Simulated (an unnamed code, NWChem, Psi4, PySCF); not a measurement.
# Timings for NH: PBE, full CI and more

NH has 2 atoms, and is taken here with a charge of +1 and with spin multiplicity 2. A run at the full CI/aug-cc-pVTZ level (69 basis functions) needed 2.1 min in the unnamed code, on one NVIDIA H100 GPU and 5 threads of an AMD EPYC 7R13 (Zen 3).

Neighbour distances: N–H 1.04 Å. Single points, computed with the unnamed code.

| Method | Basis | Energy (hartree) | Correlation energy (hartree) | Wall time | Hardware | Notes |
| --- | --- | --- | --- | --- | --- | --- |
| PBE | aug-cc-pVTZ (69 functions) | −54.66839 | – | 1.2 s | 1 thread, AMD EPYC 7R13 (Zen 3) | unrestricted |
| r²SCAN | aug-cc-pVTZ (69 functions) | −54.71119 | – | 2.0 s | 1 thread, AMD EPYC 7R13 (Zen 3) | unrestricted; also forces |
| HF | aug-cc-pVTZ (69 functions) | −54.51870 | – | 0.37 s | 1 thread, AMD EPYC 7R13 (Zen 3) | unrestricted |
| B3LYP | aug-cc-pVTZ (69 functions) | −54.74302 | – | 1.8 s | 1 thread, AMD EPYC 7R13 (Zen 3) | unrestricted |
| HSE06 | aug-cc-pVTZ (69 functions) | −54.67523 | – | 1.4 s | 1 thread, AMD EPYC 7R13 (Zen 3) | unrestricted |
| PBE0 | aug-cc-pVTZ (69 functions) | −54.67806 | – | 1.2 s | 1 thread, AMD EPYC 7R13 (Zen 3) | unrestricted; also forces |
| B2PLYP | aug-cc-pVTZ (69 functions) | −54.70420 | – | 1.6 s | 1 thread, AMD EPYC 7R13 (Zen 3) | 1 frozen orbital; unrestricted |
| MP2 | aug-cc-pVDZ (32 functions) | −54.61336 | −0.07907 | 0.18 s | 1 thread, Arm Neoverse V2 | no frozen orbitals; unrestricted; scalar-relativistic |
| RPA@PBE | aug-cc-pVTZ (69 functions) | −54.74210 | −0.23102 | 2.0 s | 1 thread, AMD EPYC 7R13 (Zen 3) | 1 frozen orbital; unrestricted |
| FIC-NEVPT4(SD)(5,6) | def2-SVPD (28 functions) | −54.56050 | – | 0.78 s | 1 thread, Arm Neoverse V2 | restricted open-shell |
| CCSD(T) | aug-cc-pVTZ (69 functions) | −54.65093 | −0.14561 | 6.0 s | 1 thread, AMD EPYC 7R13 (Zen 3) | 1 frozen orbital; restricted open-shell; also forces |
| CCSDT(Q) | aug-cc-pVTZ (69 functions) | −54.65157 | −0.14624 | 6.5 s | 1 × NVIDIA H100 + 5 threads, AMD EPYC 7R13 (Zen 3) | 1 frozen orbital; restricted open-shell |
| full CI | aug-cc-pVTZ (69 functions) | −54.65157 | – | 2.1 min | 1 × NVIDIA H100 + 5 threads, AMD EPYC 7R13 (Zen 3) | 1 frozen orbital; restricted open-shell |

No ratio to PBE/aug-cc-pVTZ is drawn for the higher levels, because of different hardware or settings or searches for a lower state. ⟨S²⟩ of the unrestricted determinant reaches 1.24, against 0.75 for a pure spin state. CCSDT(Q)/aug-cc-pVTZ lies 0.64 millihartree below CCSD(T)/aug-cc-pVTZ.

Neighbour distances: N–H 1.04 Å. Single points, computed with Psi4 1.11. Settings: aug-cc-pVTZ (69 functions); unrestricted.

| Method | Energy (hartree) | Correlation energy (hartree) | Hardware | Notes |
| --- | --- | --- | --- | --- |
| PBE | −54.66492 | – | 1 thread, Intel Xeon 6975P-C (Granite Rapids) |  |
| TPSS | −54.75210 | – | 1 thread, Intel Xeon 6975P-C (Granite Rapids) |  |
| HF | −54.51023 | – | 1 thread, Intel Xeon 6975P-C (Granite Rapids) | also forces |
| M06-2X | −54.71830 | – | 1 thread, Intel Xeon 6975P-C (Granite Rapids) |  |
| DSD-PBEP86 | −54.65319 | – | 1 thread, Intel Xeon Platinum 8259CL (Cascade Lake) | 1 frozen orbital; density fitting for correlation |
| MP2 | −54.62213 | −0.11189 | 1 thread, Intel Xeon 6975P-C (Granite Rapids) | 1 frozen orbital |
| MP3 | −54.64083 | −0.13060 | 1 thread, Intel Xeon Platinum 8259CL (Cascade Lake) | 1 frozen orbital |
| CCSD(T) | −54.65087 | −0.14064 | 1 thread, Intel Xeon 6975P-C (Granite Rapids) | 1 frozen orbital |

MP2 gives 80 % of the correlation energy of CCSD(T).

The geometry is the same as just above. Single points, computed with PySCF 2.14.0. Settings: ccECP-cc-pVDZ (18 functions); unrestricted; core potential. Each run used 1 thread of an Arm Neoverse V2.

| Method | Energy (hartree) | Correlation energy (hartree) |
| --- | --- | --- |
| PBE | −9.88076 | – |
| r²SCAN | −9.87855 | – |
| PBE0 | −9.88157 | – |
| B2PLYP | −9.86245 | – |
| MP2 | −9.82108 | −0.08340 |
| CISD | −9.84596 | −0.10828 |
| CCSD(T) | −9.84992 | −0.11224 |
| CCSDT | −9.85036 | −0.11268 |

The geometry is the same as just above. Single points, run with NWChem 7.3.0. Settings: aug-cc-pVTZ (69 functions); unrestricted.

| Method | Energy (hartree) | Correlation energy (hartree) | Hardware | Notes |
| --- | --- | --- | --- | --- |
| PBE | −54.66492 | – | 1 thread, Intel Xeon Platinum 8375C (Ice Lake) |  |
| r²SCAN | −54.70277 | – | 1 thread, Intel Xeon Platinum 8375C (Ice Lake) |  |
| ωB97X | −54.72638 | – | 1 thread, Intel Xeon 6975P-C (Granite Rapids) |  |
| B2PLYP | −54.70359 | – | 1 thread, Intel Xeon 6975P-C (Granite Rapids) | 1 frozen orbital |
| MP3 | −54.64083 | −0.13060 | 1 thread, Intel Xeon 6975P-C (Granite Rapids) | 1 frozen orbital |
| CCSD(T) | −54.65087 | −0.14064 | 1 thread, Intel Xeon Platinum 8375C (Ice Lake) | 1 frozen orbital |

The full CI/aug-cc-pVTZ run was launched with `dft run in.yaml --threads 5 --pin off --events-out ev --progress --plain --max-ram 130560MiB --backend cuda --devices 0, --max-vram 75GiB`.

Each time is the wall time of a single run on a shared host, where other jobs can slow it. The unnamed code was a development build of December 2026, and later builds may differ in speed. Unless noted, its times include a search for a lower state from other starts. Results belong to these settings; their convergence is not shown here.
